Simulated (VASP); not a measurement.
# Timings for BeLaGe3: PBE and r²SCAN

The system is a crystal of composition BeLaGe3. A run at the r²SCAN level (10 atoms, 7×7×6 k mesh) finished in 19 min in VASP, with 2 MPI ranks on an AMD EPYC 9R45 (Zen 5).

Cell: 10 atoms, space group P6_3/mmc, edges of 6.096, 6.096 and 5.669 Å, angles of 90°, 90° and 60°, 18.24 Å³ per atom. Single point with forces and stress, run with VASP 6.6.1. Settings: plane waves to 520 eV with PAW (Be, Ge_d, La); a 7×7×6 k mesh; no spin polarisation. r²SCAN took 19 min with 2 MPI ranks on an AMD EPYC 9R45 (Zen 5). Result: no gap, pressure 6.1 GPa, largest force 0.384 eV/Å.

The time of r²SCAN includes a first step with PBE, which took 3.5 min.

Another cell: 10 atoms, space group P6_3/mmc, edges of 6.120, 6.120 and 5.691 Å, angles of 90°, 90° and 60°, 18.46 Å³ per atom. Single point with forces and stress, computed with VASP 6.6.1. Settings: plane waves to 520 eV with PAW (Be, Ge_d, La); a 7×7×6 k mesh; no spin polarisation. PBE took 12 min with 1 MPI rank on an Intel Xeon (Emerald Rapids). Result: no gap, pressure 5.9 GPa, largest force 0.662 eV/Å.

The forces show that the atoms are well away from equilibrium.

Each step of the r²SCAN run was launched with `mpirun -np 2 vasp_std > vasp.out`.

Times are wall-clock times, each measured once on a shared host, where other jobs can slow it. Results belong to these settings; their convergence is not shown here.
